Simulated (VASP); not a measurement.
Timings for B6C: PBE and r²SCAN

The system is a crystal of composition B6C. A run at the r²SCAN level (7 atoms, 10×10×8 k mesh) needed 14 min in VASP, with 1 MPI rank on an Intel Xeon.

Cell: 7 atoms, space group Cm, edges of 4.140, 4.140 and 5.331 Å, angles of 128°, 128° and 52°, 7.50 Å³ per atom. Single points with forces and stress, run with VASP 6.6.1. Settings: a 10×10×8 k mesh; no spin polarisation.

Method  Basis               Gap (eV)  Pressure (GPa)  Largest force (eV/Å)  Wall time  Hardware
PBE     PAW (B, C), 600 eV  none      0.0             0.011                 5.0 min    1 MPI rank, AMD EPYC (Zen 5)
r²SCAN  PAW (B, C), 660 eV  none      −1.1            0.089                 14 min     1 MPI rank, Intel Xeon

No ratio is drawn from the two times, since the runs differ in hardware and settings. The time of r²SCAN includes a first step with PBE, which took 4.4 min.

Each step of the r²SCAN run was launched with:
    mpirun -np 1 vasp_std > vasp.out

Each time is the wall time of a single run on a shared host, where other jobs can slow it. The results hold for the settings shown, and need not be converged.
